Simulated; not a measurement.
# Timings for GeSi2H7Cl: ωB97X and RPA@HF

GeSi2H7Cl has 11 atoms, and is taken here with a charge of −1 and with spin multiplicity 2. A run at the RPA@HF/def2-mTZVP level (123 basis functions) needed 1.9 s, on 4 threads of an Arm Neoverse V2.

Neighbour distances: Ge–Si 2.38 Å, Si–Cl 2.06 Å, Ge–H 1.54 Å, Si–H 1.48 to 1.49 Å. Single points, run with an electronic-structure code. Each one ran with 4 threads of an Arm Neoverse V2.

| Method | Basis | Energy (hartree) | Correlation energy (hartree) | Wall time | Notes |
| --- | --- | --- | --- | --- | --- |
| ωB97X | 6-31G (80 functions) | −3119.91862 | – | 53 s | unrestricted; also forces |
| RPA@HF | def2-mTZVP (123 functions) | −3117.38917 | −0.61286 | 1.9 s | 24 frozen orbitals; restricted open-shell; no search from other starts |

No cost ratio is given, since the runs differ in settings.

The RPA@HF/def2-mTZVP run was launched with `dft run in.yaml --threads 4 --pin off --events-out ev --progress --plain --max-ram 10444MiB`.

Each time is the wall time of a single run on a host shared with other jobs, which makes it rough. The times of the program are those of a development build of December 2026. Unless noted, its times include a search for a lower state from other starts. Results belong to these settings; their convergence is not shown here.
